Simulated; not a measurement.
# C5H7BrSi: results and run times by method

C5H7BrSi (SMILES [SiH3]C1=CC(Br)C=C1) has 14 atoms, and is taken here as neutral and with spin multiplicity 1. A run at the r²SCAN-D4/def2-SVP level (155 basis functions) finished in 1.8 s, on 2 threads of an AMD EPYC 9R45 (Zen 5).

Neighbour distances include: C–Br 1.97 Å, Si–C 1.88 Å, C–C 1.34 to 1.49 Å, Si–H 1.46 to 1.47 Å. Single points, run with an electronic-structure code. Each one ran with 2 threads of an AMD EPYC 9R45 (Zen 5).

| Method | Basis | Energy (hartree) | HOMO–LUMO gap (eV) | Wall time | Notes |
| --- | --- | --- | --- | --- | --- |
| r²SCAN-D4 | def2-SVP (155 functions) | −3057.65095 | 3.27 | 1.8 s | no search from other starts |
| HF | STO-3G (59 functions) | −3021.32953 | – | 0.28 s |  |

No cost ratio is given, since the runs differ in settings.

The r²SCAN-D4/def2-SVP run was launched with `dft run input.yaml --threads 2 --pin off --max-ram 5220MiB --events-out events.jsonl --progress --plain --runs-dir runs`.

Times are wall-clock times, each measured once on a shared host, where other jobs can slow it. The times of the program are those of a development build of December 2026. Unless noted, its times include a search for a lower state from other starts. The results hold for the settings shown, and need not be converged.
